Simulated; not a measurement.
# B2Si2H8: results and run times by method

B2Si2H8 (SMILES BB[SiH2][SiH3]) has 12 atoms, and is taken here as neutral and with spin multiplicity 1. A run at the CCSD(T)/def2-SVP level (104 basis functions) needed 3.6 s, on 2 threads of an Intel Xeon 6975P-C (Granite Rapids). Every run below took under ten seconds.

Neighbour distances include: Si–Si 2.36 Å, B–Si 2.01 Å, B–B 1.63 Å, Si–H 1.50 Å. Single points, computed with an electronic-structure code. Hardware for each run: 2 threads of an Intel Xeon 6975P-C (Granite Rapids).
- PBE0 (def2-TZVPD, 232 functions; also forces): 4.5 s; energy −633.12805 hartree, HOMO–LUMO gap 5.51 eV, dipole 0.24 D
- MP2 (def2-TZVPP, 258 functions; 12 frozen orbitals): 3.6 s; energy −632.31557 hartree, correlation energy −0.45176 hartree
- CCSD(T) (def2-SVP, 104 functions; 12 frozen orbitals): 3.6 s; energy −632.05929 hartree, correlation energy −0.45544 hartree

No ratio to PBE0/def2-TZVPD is drawn for MP2/def2-TZVPP or CCSD(T)/def2-SVP, since the runs differ in settings.

Another geometry was used too. Neighbour distances include: Si–Si 2.33 Å, B–Si 1.96 Å, B–B 1.60 Å, Si–H 1.46 to 1.48 Å. Single point, computed with an electronic-structure code. Settings: def2-SVP (104 functions); no search from other starts. r²SCAN-D4 took 0.96 s on 2 threads of an Intel Xeon 6975P-C (Granite Rapids). Result: energy −633.09746 hartree, HOMO–LUMO gap 4.17 eV.

The CCSD(T)/def2-SVP run was launched with `dft run input.yaml --threads 2 --pin off --max-ram 4350MiB --events-out events.jsonl --progress --plain --runs-dir runs`.

Each time is the wall time of a single run on a shared host, where other jobs can slow it. The program was a development build of December 2026, and later builds may differ in speed. Unless noted, its times include a search for a lower state from other starts. The results hold for the settings shown, and need not be converged.
